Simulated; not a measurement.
# Timings for CdO2: LDA, r²SCAN and more

The system is a crystal of composition CdO2. A relaxation of cell and atoms at the r²SCAN level (6 atoms, 7×7×10 k mesh) took 9.5 min, on 2 threads of an Intel Xeon Platinum 8488C (Sapphire Rapids). Every run below took under ten minutes.

Starting cell: 6 atoms, space group Cm, edges of 6.542, 6.542 and 3.652 Å, angles of 106.1°, 106.1° and 131°, 14.62 Å³ per atom. Relaxations of cell and atoms, computed with an electronic-structure code. Settings: a 7×7×10 k mesh; no spin polarisation.

| Method | Basis | Relaxed volume (Å³/atom) | Gap (eV) | Wall time | Hardware |
| --- | --- | --- | --- | --- | --- |
| LDA | PAW, 420 eV | 14.05 | none | 5.0 min | 2 threads, Intel Xeon Platinum 8488C (Sapphire Rapids) |
| PBEsol | PAW, 420 eV | 14.80 | none | 8.7 min | 1 thread, Intel Xeon at 2.3 GHz |
| r²SCAN | PAW, 500 eV | 14.86 | none | 9.5 min | 2 threads, Intel Xeon Platinum 8488C (Sapphire Rapids) |

No ratio to LDA is drawn for r²SCAN, since the runs differ in settings.

The r²SCAN run was launched with `dft run input.yaml --threads 2 --pin off --max-ram 5632MiB --backend cpu --events-out ev --progress --plain --runs-dir out`.

Each time is the wall time of a single run on a host shared with other jobs, which makes it rough. The program was a development build of December 2026, and later builds may differ in speed. The results hold for the settings shown, and need not be converged.
